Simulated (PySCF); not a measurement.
# C2H3AuBr at 6 levels of theory: results, times and hardware

C2H3AuBr has 7 atoms, and is taken here with a charge of +1 and with spin multiplicity 1. A run at the HSE06/def2-TZVP level (168 basis functions) took 33 s in PySCF, on 1 thread of an Arm Neoverse N1. Every run below took under a minute.

Neighbour distances: Au–Br 2.46 Å, C–Br 1.92 Å, C–C 1.32 Å, C–H 1.09 to 1.10 Å. Single points, computed with PySCF 2.14.0 (with in-house routines). Settings: def2-TZVP (168 functions); density fitting; core potential. Hardware for each run: 1 thread of an Arm Neoverse N1.

| Method | Energy (hartree) | HOMO–LUMO gap (eV) | Wall time |
| --- | --- | --- | --- |
| BP86-D3(BJ) | −2788.04665 | 2.10 | 26 s |
| OPBE | −2788.63458 | 2.30 | 26 s |
| TPSS-D3(BJ) | −2787.52579 | 2.24 | 39 s |
| HSE06 | −2787.20827 | 3.26 | 33 s |
| LC-ωPBE | −2787.22272 | 8.90 | 33 s |
| PBE0-D3(BJ) | −2787.22770 | 4.04 | 12 s |

On like hardware and at like settings, PBE0-D3(BJ) took about 0.46 times as long as BP86-D3(BJ). A ratio under one can come from fewer iterations or a quieter host. No ratio to BP86-D3(BJ) is drawn for TPSS-D3(BJ), since the runs differ in settings.

Times are wall-clock times, each measured once on a host shared with other jobs, which makes it rough. The results hold for the settings shown, and need not be converged.
